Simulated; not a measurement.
# CH2AlBrSi at 2 levels of theory: results, times and hardware

CH2AlBrSi (SMILES [Br][AlH-]1[CH]=[Si+]1) has 6 atoms, and is taken here as neutral and with spin multiplicity 3, which need not be its ground state. A run at the r²SCAN-D4/def2-SVP level (92 basis functions) took 5.1 s, on 2 threads of an Arm Neoverse V1. Every run below took under ten seconds.

Neighbour distances include: Al–Br 2.28 Å, Al–Si 2.48 Å, Si–C 1.88 Å, Al–C 2.01 Å. Single points, computed with an electronic-structure code. Settings: unrestricted. Each run used 2 threads of an Arm Neoverse V1.
- r²SCAN-D4 (def2-SVP, 92 functions; no search from other starts): 5.1 s; energy −3144.71984 hartree
- HF (STO-3G, 43 functions): 1.0 s; energy −3107.77128 hartree

No ratio is drawn from the two times, since the runs differ in settings.

The r²SCAN-D4/def2-SVP run was launched with `dft run input.yaml --threads 2 --pin off --max-ram 4350MiB --events-out events.jsonl --progress --plain --runs-dir runs`.

Each time is the wall time of a single run on a shared host, where other jobs can slow it. The program was a development build of December 2026, and later builds may differ in speed. Unless noted, its times include a search for a lower state from other starts. Results belong to these settings; their convergence is not shown here.
